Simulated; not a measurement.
# C6H15BrGe: results and run times by method

C6H15BrGe has 23 atoms, and is taken here as neutral and with spin multiplicity 1. A run at the MP2/def2-SVP level (223 basis functions) needed 6.0 s, on 4 threads of an Arm Neoverse V2, building on an earlier run. Every run below took under a minute.

Neighbour distances: Ge–Br 2.37 Å, Ge–C 1.97 Å, C–C 1.53 Å, C–H 1.11 Å. Single points, run with an electronic-structure code. Settings: no search from other starts. Each one ran with 4 threads of an Arm Neoverse V2.

| Method | Basis | Energy (hartree) | Correlation energy (hartree) | HOMO–LUMO gap (eV) | Dipole (D) | Wall time | Notes |
| --- | --- | --- | --- | --- | --- | --- | --- |
| PBE-D4 | def2-SVP (223 functions) | −4887.12383 | – | 5.85 | – | 3.6 s | started from an earlier run |
| r²SCAN-D4 | def2-TZVP (372 functions) | −4888.81554 | – | 6.29 | 2.98 | 16 s | started from an earlier run; also forces |
| HF | 6-31G (138 functions) | −4882.99140 | – | 14.16 | – | 2.0 s |  |
| B3LYP-D4 | 6-31G (138 functions) | −4888.24416 | – | 7.37 | – | 3.7 s |  |
| PBE0-D4 | def2-SVP (223 functions) | −4887.32397 | – | 8.05 | – | 6.0 s | started from an earlier run |
| MP2 | def2-SVP (223 functions) | −4884.38141 | −1.33643 | – | – | 6.0 s | 24 frozen orbitals; started from an earlier run |

At the same numerical settings on the same kind of machine, B3LYP-D4/6-31G took about 1.8 times as long as HF/6-31G. No ratio to HF/6-31G is drawn for PBE0-D4/def2-SVP or MP2/def2-SVP, since the runs differ in settings.

The MP2/def2-SVP run was launched with `dft run in.yaml --threads 4 --pin off --events-out ev --progress --plain --max-ram 6963MiB`.

Times are wall-clock times, each measured once on a shared host, where other jobs can slow it. The program was a development build of December 2026, and later builds may differ in speed. The results hold for the settings shown, and need not be converged.
